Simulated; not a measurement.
# C3H7CuSe: results and run times by method

C3H7CuSe has 12 atoms, and is taken here as neutral and with spin multiplicity 3, which need not be its ground state. A run at the CCSD(T)/def2-SVP level (140 basis functions) needed 2.7 min, on 4 threads of an Arm Neoverse V2, building on an earlier run. Every run below took under five minutes.

Neighbour distances include: Cu–Se 2.29 Å, C–Se 1.97 Å, Cu–C 1.98 to 2.36 Å, C–C 1.44 Å. Single points, run with an electronic-structure code. Settings: unrestricted; no search from other starts. Each run used 4 threads of an Arm Neoverse V2.

| Method | Basis | Energy (hartree) | Correlation energy (hartree) | Wall time | Notes |
| --- | --- | --- | --- | --- | --- |
| PBE-D4 | def2-TZVP (228 functions) | −4159.84167 | – | 6.0 s | started from an earlier run |
| r²SCAN-D4 | def2-TZVP (228 functions) | −4160.50716 | – | 14 s | started from an earlier run |
| HF | STO-3G (58 functions) | −4110.24805 | – | 1.9 s |  |
| BHLYP-D4 | def2-TZVP (228 functions) | −4160.43045 | – | 29 s | started from an earlier run |
| PBE0-D4 | def2-TZVP (228 functions) | −4159.91838 | – | 13 s | started from an earlier run |
| B2PLYP | def2-TZVP (228 functions) | −4159.78421 | – | 23 s | 21 frozen orbitals; started from an earlier run |
| MP2 | def2-TZVP (228 functions) | −4157.55968 | −1.11357 | 16 s | 21 frozen orbitals; started from an earlier run |
| CCSD(T) | def2-SVP (140 functions) | −4156.77961 | −1.02929 | 2.7 min | 21 frozen orbitals; started from an earlier run |

No ratio to PBE-D4/def2-TZVP is drawn for the higher levels, because of different settings or a start from an earlier run. ⟨S²⟩ of the unrestricted determinant reaches 3.13, against 2.00 for a pure spin state. The T1 diagnostic reaches 0.046, so coupled cluster is less dependable here than usual.

The CCSD(T)/def2-SVP run was launched with `dft run in.yaml --threads 4 --pin off --events-out ev --progress --plain --max-ram 4787MiB`.

Each time is the wall time of a single run on a host shared with other jobs, which makes it rough. The program was a development build of December 2026, and later builds may differ in speed. Results belong to these settings; their convergence is not shown here.
